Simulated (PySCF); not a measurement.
# How long does CCSD(T) take for SiSbH4OCl3?

SiSbH4OCl3 has 10 atoms, and is taken here as neutral and with spin multiplicity 1. A run at the CCSD(T)/def2-SVP level (132 basis functions) took 3.1 min in PySCF, on 2 threads of an Intel Xeon 6975P-C (Granite Rapids). Every run below took under five minutes.

Neighbour distances include: Sb–Cl 2.33 to 2.91 Å, Sb–O 2.05 Å, Si–O 1.69 Å, Cl–H 1.53 Å. The geometry comes from a search for a transition state. Single points, computed with PySCF 2.14.0. Settings: density fitting; core potential. Each one ran with 2 threads of an Intel Xeon 6975P-C (Granite Rapids).

| Method | Basis | Energy (hartree) | Correlation energy (hartree) | HOMO–LUMO gap (eV) | Dipole (D) | Wall time | Notes |
| --- | --- | --- | --- | --- | --- | --- | --- |
| PBE-D4 | def2-TZVPP (305 functions) | −1987.42450 | – | 4.27 | 1.67 | 34 s |  |
| SVWN5 | def2-TZVPP (305 functions) | −1981.70913 | – | 4.18 | 1.69 | 29 s |  |
| r²SCAN-D4 | def2-TZVPP (305 functions) | −1988.15647 | – | 4.71 | 1.75 | 64 s |  |
| B3LYP-D4 | def2-TZVPP (305 functions) | −1988.37970 | – | 5.73 | 1.78 | 28 s |  |
| PBE0-D4 | def2-TZVPP (305 functions) | −1987.56580 | – | 6.16 | 1.80 | 26 s |  |
| ωB97M-V | def2-TZVPP (305 functions) | −1988.05187 | – | 10.00 | 1.84 | 2.0 min |  |
| PBE-QIDH | def2-TZVPP (305 functions) | −1987.00830 | – | – | – | 28 s | 25 frozen orbitals |
| MP2 | def2-TZVPP (305 functions) | −1985.40114 | −1.30788 | – | – | 11 s | 25 frozen orbitals |
| CCSD(T) | def2-SVP (132 functions) | −1984.30471 | −0.90420 | – | – | 3.1 min | 25 frozen orbitals |

At the same numerical settings on the same kind of machine, ωB97M-V/def2-TZVPP took about 3.6 times as long as PBE-D4/def2-TZVPP, PBE-QIDH/def2-TZVPP about 0.82 times and MP2/def2-TZVPP about 0.33 times. A ratio under one can come from fewer iterations or a quieter host. No ratio to PBE-D4/def2-TZVPP is drawn for CCSD(T)/def2-SVP, since the runs differ in settings.

The CCSD(T)/def2-SVP run was launched with `python input.py`.

Each time is the wall time of a single run on a host shared with other jobs, which makes it rough. Results belong to these settings; their convergence is not shown here.
